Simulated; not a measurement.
# The cost of calculations on C3H7LiO

C3H7LiO has 12 atoms, and is taken here as neutral and with spin multiplicity 1. A run at the r²SCAN-D4/def2-SVP level (100 basis functions) finished in 1.3 s, on 2 threads of an Intel Xeon Platinum 8488C (Sapphire Rapids).

Neighbour distances include: C–O 1.20 Å, C–C 1.49 to 1.52 Å, Li–O 1.91 Å, Li–C 2.25 to 2.36 Å. Single points, run with an electronic-structure code. Each run used 2 threads of an Intel Xeon Platinum 8488C (Sapphire Rapids).
- r²SCAN-D4 (def2-SVP, 100 functions; no search from other starts): 1.3 s; energy −200.94659 hartree
- HF (STO-3G, 32 functions): 0.14 s; energy −197.43765 hartree

No cost ratio is given, since the runs differ in settings.

The r²SCAN-D4/def2-SVP run was launched with `dft run input.yaml --threads 2 --pin off --max-ram 4350MiB --events-out events.jsonl --progress --plain --runs-dir runs`.

Times are wall-clock times, each measured once on a host shared with other jobs, which makes it rough. The times of the program are those of a development build of December 2026. Unless noted, its times include a search for a lower state from other starts. Results belong to these settings; their convergence is not shown here.
